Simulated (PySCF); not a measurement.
# Timings for C3H4AgN2: BLYP, PBE0 and more

C3H4AgN2 has 10 atoms, and is taken here with a charge of +1 and with spin multiplicity 1. A run at the PBE0-D3(BJ)/def2-TZVP level (219 basis functions) needed 23 s in PySCF, on 1 thread of an Arm Neoverse N1. Every run below took under a minute.

Neighbour distances include: Ag–N 2.14 Å, N–N 1.34 Å, C–N 1.34 Å, C–C 1.38 to 1.40 Å. Single points, computed with PySCF 2.14.0 (with in-house routines). Settings: def2-TZVP (219 functions); density fitting; core potential. Each run used 1 thread of an Arm Neoverse N1.

| Method | Energy (hartree) | HOMO–LUMO gap (eV) | Wall time |
| --- | --- | --- | --- |
| BLYP-D3(BJ) | −372.96814 | 2.19 | 49 s |
| PBE0-D3(BJ) | −372.79975 | 4.47 | 23 s |
| ωB97X-D3(BJ) | −373.19455 | 8.84 | 30 s |

With matching settings and hardware, PBE0-D3(BJ) took about 0.46 times as long as BLYP-D3(BJ). A ratio under one can come from fewer iterations or a quieter host.

Times are wall-clock times, each measured once on a host shared with other jobs, which makes it rough. Results belong to these settings; their convergence is not shown here.
